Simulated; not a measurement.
# GaNH6O2 at 12 levels of theory: results, times and hardware

GaNH6O2 has 10 atoms, and is taken here as neutral and with spin multiplicity 1. A run at the CCSD(T)/def2-TZVPP level (225 basis functions) needed 2.0 min, on 4 threads of an Arm Neoverse V1. Every run below took under five minutes.

Neighbour distances include: Ga–O 1.82 Å, Ga–N 2.11 Å, Ga–H 1.56 Å, O–H 0.96 Å. The geometry need not be a minimum. Single points, run with an electronic-structure code. Each one ran with 4 threads of an Arm Neoverse V1.

| Method | Basis | Energy (hartree) | Correlation energy (hartree) | HOMO–LUMO gap (eV) | Wall time | Notes |
| --- | --- | --- | --- | --- | --- | --- |
| LDA | def2-TZVPP (225 functions) | −2129.26063 | – | – | 1.0 s |  |
| PBE-D4 | def2-TZVPP (225 functions) | −2133.32896 | – | – | 1.6 s |  |
| B97M-V | def2-TZVPP (225 functions) | −2133.42316 | – | – | 7.5 s |  |
| r²SCAN-D4 | def2-TZVPP (225 functions) | −2133.73739 | – | – | 3.2 s |  |
| HF | STO-3G (39 functions) | −2105.81471 | – | – | 0.15 s |  |
| B3LYP-D4 | def2-TZVPP (225 functions) | −2133.91610 | – | – | 2.2 s |  |
| PBE0-D4 | def2-TZVPP (225 functions) | −2133.37287 | – | 7.71 | 2.3 s |  |
| ωB97M-V | def2-TZVPP (225 functions) | −2133.66946 | – | – | 7.0 s |  |
| PBE-QIDH | def2-TZVPP (225 functions) | −2133.01213 | – | – | 4.1 s | 12 frozen orbitals |
| MP2 | def2-QZVPP (440 functions) | −2132.41789 | −1.26424 | – | 17 s | 12 frozen orbitals |
| RPA@PBE | def2-TZVPP (225 functions) | −2132.51959 | −1.48368 | – | 4.7 s | 12 frozen orbitals |
| CCSD(T) | def2-TZVPP (225 functions) | −2132.10957 | −1.00685 | – | 2.0 min | 12 frozen orbitals |

With matching settings and hardware, PBE-QIDH/def2-TZVPP took about 2.6 times as long as PBE-D4/def2-TZVPP, RPA@PBE/def2-TZVPP about 2.9 times and CCSD(T)/def2-TZVPP about 75 times. No ratio to PBE-D4/def2-TZVPP is drawn for MP2/def2-QZVPP, since the runs differ in settings.

The CCSD(T)/def2-TZVPP run was launched with `dft run in.yaml --threads 4 --pin off --events-out ev --progress --plain --max-ram 9574MiB`.

Each time is the wall time of a single run on a shared host, where other jobs can slow it. The program was a development build of December 2026, and later builds may differ in speed. Unless noted, its times include a search for a lower state from other starts. Results belong to these settings; their convergence is not shown here.
